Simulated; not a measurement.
# What PBE and CCSD(T) cost for C4H12Cl4Ga2N2

C4H12Cl4Ga2N2 has 24 atoms, and is taken here as neutral and with spin multiplicity 1. A run at the CCSD(T)/def2-SVP level (280 basis functions) needed 23 s, on one NVIDIA H100 GPU and 2 threads of an AMD EPYC 7R13 (Zen 3), building on an earlier run. Every run below took under a minute.

Neighbour distances include: Ga–Ga 2.84 Å, Ga–Cl 2.16 Å, Ga–N 2.00 Å, C–N 1.48 Å. Single points, computed with an electronic-structure code. Settings: no search from other starts. Each one ran with one NVIDIA H100 GPU and 2 threads of an AMD EPYC 7R13 (Zen 3).

| Method | Basis | Energy (hartree) | Correlation energy (hartree) | HOMO–LUMO gap (eV) | Dipole (D) | Wall time | Notes |
| --- | --- | --- | --- | --- | --- | --- | --- |
| PBE-D4 | def2-SVP (280 functions) | −5957.06392 | – | 5.57 | – | 12 s | started from an earlier run |
| r²SCAN-D4 | def2-TZVP (502 functions) | −5959.86832 | – | 6.00 | 0.02 | 12 s | density fitting; started from an earlier run; also forces |
| HF | 6-31G (184 functions) | −5951.30726 | – | 14.24 | – | 14 s |  |
| B3LYP-D4 | 6-31G (184 functions) | −5959.34776 | – | 7.01 | – | 12 s |  |
| HSE06-D4 | def2-TZVP (502 functions) | −5958.70124 | – | 6.95 | – | 9.5 s | density fitting; started from an earlier run |
| PBE0-D4 | def2-SVP (280 functions) | −5957.34513 | – | 7.92 | – | 12 s | started from an earlier run |
| MP2 | def2-TZVP (502 functions) | −5954.64257 | −2.30631 | – | – | 14 s | 44 frozen orbitals; started from an earlier run |
| RPA@PBE | def2-TZVP (502 functions) | −5955.85215 | −3.68967 | – | – | 16 s | 44 frozen orbitals; started from an earlier run |
| CCSD(T) | def2-SVP (280 functions) | −5952.96295 | −2.03269 | – | – | 23 s | 44 frozen orbitals; started from an earlier run |

No ratio to PBE-D4/def2-SVP is drawn for the higher levels, because of different settings or a start from an earlier run. A busy host probably lengthened these runs.

The CCSD(T)/def2-SVP run was launched with `dft run in.yaml --threads 2 --pin off --events-out ev --progress --plain --max-ram 32768MiB --backend cuda --devices 0, --max-vram 18GiB`.

Each time is the wall time of a single run on a shared host, where other jobs can slow it. Other jobs may have used the GPU too. The times of the program are those of a development build of December 2026. Results belong to these settings; their convergence is not shown here.
